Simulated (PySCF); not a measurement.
Timings for NH4O: HF, CCSD(T) and more

NH4O (SMILES [NH3+]O) has 6 atoms, and is taken here with a charge of +1 and with spin multiplicity 1. A run at the CCSD(T)/ma-def2-TZVP level (94 basis functions) finished in 12 s in PySCF, on 1 thread of an Intel Xeon Platinum 8488C (Sapphire Rapids). Every run below took under a minute.

Neighbour distances: N–O 1.37 Å, O–H 0.97 Å, N–H 1.03 to 1.04 Å. Single points, run with PySCF 2.14.0 (with in-house routines). Each run used 1 thread of an Intel Xeon Platinum 8488C (Sapphire Rapids).

Method       Basis                        Energy (hartree)  Correlation energy (hartree)  HOMO–LUMO gap (eV)  Wall time  Notes
HF           ma-def2-TZVP (94 functions)  −131.37554        –                             17.46               0.30 s     density fitting
PBE0-D3(BJ)  def2-TZVP (86 functions)     −131.95699        –                             10.46               0.87 s     density fitting
MP2          ma-def2-TZVP (94 functions)  −131.82255        −0.44699                      –                   0.99 s     2 frozen orbitals
CCSD(T)      ma-def2-TZVP (94 functions)  −131.85498        −0.47942                      –                   12 s       2 frozen orbitals

No ratio to HF/ma-def2-TZVP is drawn for PBE0-D3(BJ)/def2-TZVP, MP2/ma-def2-TZVP or CCSD(T)/ma-def2-TZVP, since the runs differ in settings. MP2/ma-def2-TZVP gives 93 % of the correlation energy of CCSD(T)/ma-def2-TZVP.

Times are wall-clock times, each measured once on a host shared with other jobs, which makes it rough. The results hold for the settings shown, and need not be converged.
